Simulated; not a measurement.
# What PBE and PBE0 cost for C8H12O6Si

C8H12O6Si has 27 atoms, and is taken here with a charge of −1 and with spin multiplicity 2. A run at the PBE0-D4/def2-SVP level (274 basis functions) finished in 21 s, on 4 threads of an Arm Neoverse V2. Every run below took under a minute.

Neighbour distances include: Si–O 1.70 to 1.71 Å, Si–C 1.84 Å, C–O 1.21 to 1.37 Å, C–C 1.35 to 1.51 Å. Single points, run with an electronic-structure code. Settings: def2-SVP (274 functions); unrestricted; no search from other starts. Hardware for each run: 4 threads of an Arm Neoverse V2.

| Method | Energy (hartree) | Wall time | Notes |
| --- | --- | --- | --- |
| PBE-D4 | −1051.42765 | 11 s | started from an earlier run |
| PBE0-D4 | −1051.46064 | 21 s |  |

No cost ratio is given, since the runs differ in settings. The highest filled level lies above zero in at least one run, where the extra charge is then held only by the finite basis.

The PBE0-D4 run was launched with `dft run in.yaml --threads 4 --pin off --events-out ev --progress --plain --max-ram 6963MiB`.

Times are wall-clock times, each measured once on a host shared with other jobs, which makes it rough. The program was a development build of December 2026, and later builds may differ in speed. Results belong to these settings; their convergence is not shown here.
